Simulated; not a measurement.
How long does r²SCAN take for W4Si8C11H?

The system is an interface cell of composition W4Si8C11H. A run at the r²SCAN level (24 atoms, 21×21×1 k mesh) took 9.1 min, on 4 threads of an Intel Xeon Platinum 8259CL (Cascade Lake).

Cell: 24 atoms, edges of 3.081, 3.081 and 41.899 Å, angles of 90°, 90° and 120°. Single points with forces, computed with an electronic-structure code. Settings: no spin polarisation. Hardware for each run: 4 threads of an Intel Xeon Platinum 8259CL (Cascade Lake).

Method  Basis        k mesh   Gap (eV)  Largest force (eV/Å)  Wall time  Notes
LDA     PAW, 420 eV  21×21×1  none      0.833                 93 s
PBE     PAW, 420 eV  24×24×1  none      0.011                 85 s
r²SCAN  PAW, 500 eV  21×21×1  none      0.197                 9.1 min    also fields on a grid

No ratio to PBE is drawn for r²SCAN, since the runs differ in settings.

The r²SCAN run was launched with:
    dft run input.yaml --threads 4 --pin off --max-ram 14336MiB --backend cpu --events-out ev --progress --plain --runs-dir out

Each time is the wall time of a single run on a host shared with other jobs, which makes it rough. The times of the program are those of a development build of December 2026. Results belong to these settings; their convergence is not shown here.
